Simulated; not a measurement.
# What r²SCAN and CCSD(T) cost for BGeNHCl2

BGeNHCl2 has 6 atoms, and is taken here as neutral and with spin multiplicity 2. A run at the CCSD(T)/def2-SVP level (101 basis functions) needed 30 s, on 2 threads of an Intel Xeon Platinum 8259CL (Cascade Lake). Every run below took under a minute.

Neighbour distances include: Ge–Cl 2.68 Å, Ge–N 1.95 Å, B–Cl 1.75 to 1.85 Å, B–N 1.37 Å. Single points, computed with an electronic-structure code. Settings: unrestricted. Each run used 2 threads of an Intel Xeon Platinum 8259CL (Cascade Lake).
- PBE0 (def2-TZVPD, 229 functions; also forces): 23 s; energy −3077.10745 hartree, dipole 1.61 D
- MP2 (def2-TZVPP, 208 functions; 21 frozen orbitals): 23 s; energy −3075.13663 hartree, correlation energy −0.88814 hartree
- CCSD(T) (def2-SVP, 101 functions; 21 frozen orbitals): 30 s; energy −3074.33968 hartree, correlation energy −0.75836 hartree

No ratio to PBE0/def2-TZVPD is drawn for MP2/def2-TZVPP or CCSD(T)/def2-SVP, since the runs differ in settings.

Another geometry was used too. Neighbour distances include: Ge–Cl 2.48 Å, Ge–N 1.96 Å, B–Cl 1.72 to 1.80 Å, B–N 1.37 Å. Single point, computed with an electronic-structure code. Settings: def2-SVP (101 functions); unrestricted; no search from other starts. r²SCAN-D4 took 3.3 s on 2 threads of an Intel Xeon Platinum 8259CL (Cascade Lake). Result: energy −3076.99159 hartree.

The CCSD(T)/def2-SVP run was launched with `dft run input.yaml --threads 2 --pin off --max-ram 4350MiB --events-out events.jsonl --progress --plain --runs-dir runs`.

Times are wall-clock times, each measured once on a host shared with other jobs, which makes it rough. The program was a development build of December 2026, and later builds may differ in speed. Unless noted, its times include a search for a lower state from other starts. Results belong to these settings; their convergence is not shown here.
